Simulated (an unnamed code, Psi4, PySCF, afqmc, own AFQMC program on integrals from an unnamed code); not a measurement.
# CN at 18 levels of theory: results, times and hardware

CN has 2 atoms, and is taken here as neutral and with spin multiplicity 4, which need not be its ground state.

Neighbour distances: C–N 1.34 Å. The geometry need not be a minimum. Single points, run with the unnamed code.

| Method | Basis | Energy (hartree) | Correlation energy (hartree) | Dipole (D) | Wall time | Hardware | Notes |
| --- | --- | --- | --- | --- | --- | --- | --- |
| PBE | cc-pVTZ (60 functions) | −92.44540 | – | – | 3.3 s | 1 thread, AMD EPYC 7B13 (Zen 3) | unrestricted |
| revPBE | cc-pVTZ (60 functions) | −92.54009 | – | – | 3.3 s | 1 thread, AMD EPYC 7B13 (Zen 3) | unrestricted |
| r²SCAN | cc-pVTZ (60 functions) | −92.51141 | – | 0.99 | 2.6 s | 1 thread, AMD EPYC 7B13 (Zen 3) | unrestricted; also forces |
| HF | cc-pVTZ (60 functions) | −92.09385 | – | – | 1.0 s | 1 thread, AMD EPYC 7B13 (Zen 3) | unrestricted |
| B3LYP | cc-pVTZ (60 functions) | −92.55513 | – | – | 2.1 s | 1 thread, AMD EPYC 7B13 (Zen 3) | unrestricted |
| CAM-B3LYP | cc-pVTZ (60 functions) | −92.50645 | – | – | 3.0 s | 1 thread, AMD EPYC 7B13 (Zen 3) | unrestricted |
| ωB97M-V | cc-pVTZ (60 functions) | −92.51798 | – | 0.88 | 8.5 s | 1 thread, AMD EPYC 7B13 (Zen 3) | unrestricted; also forces |
| B2PLYP | cc-pVTZ (60 functions) | −92.48220 | – | – | 3.4 s | 1 thread, AMD EPYC 7B13 (Zen 3) | 2 frozen orbitals; unrestricted |
| MP2 | 6-31G (18 functions) | −92.13288 | −0.10385 | – | 0.54 s | 1 thread, Arm Neoverse V1 | no frozen orbitals; unrestricted |
| RPA@PBE | cc-pVTZ (60 functions) | −92.51727 | −0.45876 | – | 5.0 s | 1 thread, AMD EPYC 7B13 (Zen 3) | 2 frozen orbitals; unrestricted |
| FIC-NEVPT4(SD)(7,7) | cc-pVDZ (28 functions) | −92.32192 | – | – | 1.4 s | 1 thread, Arm Neoverse V1 | restricted open-shell |
| CCSD(T) | cc-pVDZ (28 functions) | −92.26716 | −0.24756 | – | 0.42 s | 1 thread, Intel Xeon Platinum 8375C (Ice Lake) | 2 frozen orbitals; restricted open-shell; no search from other starts |
| full CI | 6-31G (18 functions) | −92.20735 | – | – | 8.5 s | 1 × NVIDIA H100 + 1 thread, AMD EPYC 7R13 (Zen 3) | 2 frozen orbitals; restricted open-shell |

No ratio to PBE/cc-pVTZ is drawn for the higher levels, because of different hardware or settings or searches for a lower state. ⟨S²⟩ of the unrestricted determinant reaches 4.18, against 3.75 for a pure spin state. The T1 diagnostic reaches 0.066, so coupled cluster is less dependable here than usual.

Another geometry was used too. Neighbour distances: C–N 1.16 Å. Single points, computed with PySCF 2.14.0. Settings: STO-3G (10 functions); unrestricted.

| Method | Energy (hartree) | Correlation energy (hartree) | Dipole (D) | Notes |
| --- | --- | --- | --- | --- |
| PBE | −91.12551 | – | 0.85 |  |
| r²SCAN | −91.20639 | – | 1.16 |  |
| HF | −90.80754 | – | 1.77 |  |
| PBE0 | −91.10100 | – | 1.13 |  |
| B2PLYP | −91.11436 | – | – | 2 frozen orbitals |
| MP2 | −90.85622 | −0.04868 | – | 2 frozen orbitals |
| CCSD(T) | −90.91601 | −0.10847 | – | 2 frozen orbitals |
| CCSDT | −90.91933 | −0.11179 | – | 2 frozen orbitals |

No ratio to PBE is drawn for the higher levels, because of a very short run. CCSDT lies 3.32 millihartree below CCSD(T). The T1 diagnostic reaches 0.048, so coupled cluster is less dependable here than usual.

Another geometry was used too. No bond of normal length joins N and C, which come within 1.87 Å. The geometry need not be a minimum. Single point, computed with afqmc (an in-house AFQMC program). Settings: 6-31G (18 functions); unrestricted; 9 correlated electrons; integrals made beforehand. AFQMC/CISD (phaseless, with the CISD trial state; statistical error 0.11 millihartree) result: energy −92.15277 hartree.

Neighbour distances: C–N 1.16 Å. Single points, run with Psi4 1.11. Settings: cc-pVTZ (60 functions); unrestricted.

| Method | Energy (hartree) | Correlation energy (hartree) | Dipole (D) | Notes |
| --- | --- | --- | --- | --- |
| PBE | −92.39544 | – | 0.85 | also forces |
| r²SCAN | −92.46551 | – | 1.20 | also forces |
| HF | −92.05629 | – | 1.73 | also forces |
| B3LYP | −92.50896 | – | 1.02 |  |
| DSD-PBEP86 | −92.30964 | – | – | 2 frozen orbitals; density fitting for correlation |
| MP2 | −92.28057 | −0.22428 | – | 2 frozen orbitals |
| MP3 | −92.29977 | −0.24349 | – | 2 frozen orbitals |
| CCSD(T) | −92.32619 | −0.26991 | – | 2 frozen orbitals |

No ratio to PBE is drawn for the higher levels, since the runs differ in hardware or settings. MP2 gives 83 % of the correlation energy of CCSD(T). The T1 diagnostic reaches 0.066, so coupled cluster is less dependable here than usual.

The CCSD(T)/cc-pVTZ run was launched with `psi4 -n 1 job.dat job.out`.

Times are wall-clock times, each measured once on a host shared with other jobs, which makes it rough. Other jobs may have used the GPU too. The times of the unnamed code are those of a development build of December 2026. Unless noted, its times include a search for a lower state from other starts. The results hold for the settings shown, and need not be converged.
